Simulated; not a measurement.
Timings for Au3: PBE, CCSD(T) and more

Au3 has 3 atoms, and is taken here with a charge of −1 and with spin multiplicity 1. A run at the CCSD(T)/def2-TZVPD level (129 basis functions) finished in 10 s, on 4 threads of an Arm Neoverse V2, building on an earlier run.

Neighbour distances: Au–Au 2.59 Å. Single points, run with an electronic-structure code. Settings: def2-TZVPD (129 functions); core potential; started from an earlier run. Each run used 4 threads of an Arm Neoverse V2.

Method     Energy (hartree)  Correlation energy (hartree)  HOMO–LUMO gap (eV)  Wall time  Notes
PBE-D4     −407.50013        –                             2.23                1.1 s      no search from other starts
revPBE-D4  −407.63406        –                             2.24                1.1 s      no search from other starts
r²SCAN-D4  −407.53911        –                             2.51                2.7 s      no search from other starts
HF         −404.47297        –                             6.53                0.80 s     no search from other starts
PBE0-D4    −407.34439        –                             3.47                3.2 s      also forces
ωB97M-V    −407.07615        –                             6.55                6.0 s      no search from other starts
ωB97X-V    −407.22500        –                             6.71                4.8 s      no search from other starts
B2PLYP     −406.78001        –                             –                   3.1 s      no frozen orbitals; no search from other starts
RPA@PBE    −406.10134        −1.69480                      –                   3.0 s      no frozen orbitals; no search from other starts
CCSD(T)    −405.75022        −1.27724                      –                   10 s       no frozen orbitals; no search from other starts

No ratio to PBE-D4 is drawn for the higher levels, because of different settings or a start from an earlier run.

The CCSD(T) run was launched with:
    dft run in.yaml --threads 4 --pin off --events-out ev --progress --plain --max-ram 3916MiB

Times are wall-clock times, each measured once on a host shared with other jobs, which makes it rough. The times of the program are those of a development build of December 2026. Unless noted, its times include a search for a lower state from other starts. The results hold for the settings shown, and need not be converged.
